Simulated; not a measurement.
# Timings for AlSiH4OF3: LDA, CCSD(T) and more

AlSiH4OF3 (SMILES [F][Al-]([F])([F])[OH+][SiH3]) has 10 atoms, and is taken here as neutral and with spin multiplicity 1. A run at the CCSD(T)/def2-TZVPP level (264 basis functions) needed 4.4 min, on 4 threads of an Arm Neoverse V1. Every run below took under five minutes.

Neighbour distances include: Al–F 1.65 to 1.67 Å, Si–O 1.72 Å, Al–O 1.90 Å, Si–H 1.47 to 1.48 Å. Single points, run with an electronic-structure code. Hardware for each run: 4 threads of an Arm Neoverse V1.

| Method | Basis | Energy (hartree) | Correlation energy (hartree) | HOMO–LUMO gap (eV) | Dipole (D) | Wall time | Notes |
| --- | --- | --- | --- | --- | --- | --- | --- |
| LDA | def2-TZVPP (264 functions) | −904.90019 | – | 6.35 | – | 1.8 s |  |
| BLYP-D4 | def2-TZVPP (264 functions) | −909.55885 | – | 6.36 | – | 2.2 s |  |
| B97M-V | def2-TZVPP (264 functions) | −909.31475 | – | 7.12 | – | 9.5 s |  |
| r²SCAN-D4 | def2-TZVPP (264 functions) | −909.37378 | – | 7.29 | 5.55 | 5.5 s | also forces |
| BHLYP-D4 | def2-TZVPP (264 functions) | −909.45903 | – | 11.44 | – | 3.7 s |  |
| HSE06-D4 | def2-TZVPP (264 functions) | −908.94767 | – | 8.35 | – | 3.7 s |  |
| PBE0-D4 | def2-TZVPP (264 functions) | −908.97655 | – | 9.14 | – | 3.2 s |  |
| B2PLYP | def2-TZVPP (264 functions) | −909.14916 | – | – | – | 6.5 s | 14 frozen orbitals |
| MP2 | def2-QZVPP (488 functions) | −908.22564 | −1.31277 | – | – | 22 s | 14 frozen orbitals |
| RPA@PBE | def2-TZVPP (264 functions) | −908.65741 | −1.86117 | – | – | 6.0 s | 14 frozen orbitals |
| CCSD(T) | def2-TZVPP (264 functions) | −908.13679 | −1.26048 | – | – | 4.4 min | 14 frozen orbitals |

On like hardware and at like settings, B2PLYP/def2-TZVPP took about 3.5 times as long as LDA/def2-TZVPP, RPA@PBE/def2-TZVPP about 3.3 times and CCSD(T)/def2-TZVPP about 140 times. No ratio to LDA/def2-TZVPP is drawn for r²SCAN-D4/def2-TZVPP or MP2/def2-QZVPP, since the runs differ in settings.

The CCSD(T)/def2-TZVPP run was launched with `dft run in.yaml --threads 4 --pin off --events-out ev --progress --plain --max-ram 10444MiB`.

Each time is the wall time of a single run on a host shared with other jobs, which makes it rough. The program was a development build of December 2026, and later builds may differ in speed. Unless noted, its times include a search for a lower state from other starts. Results belong to these settings; their convergence is not shown here.
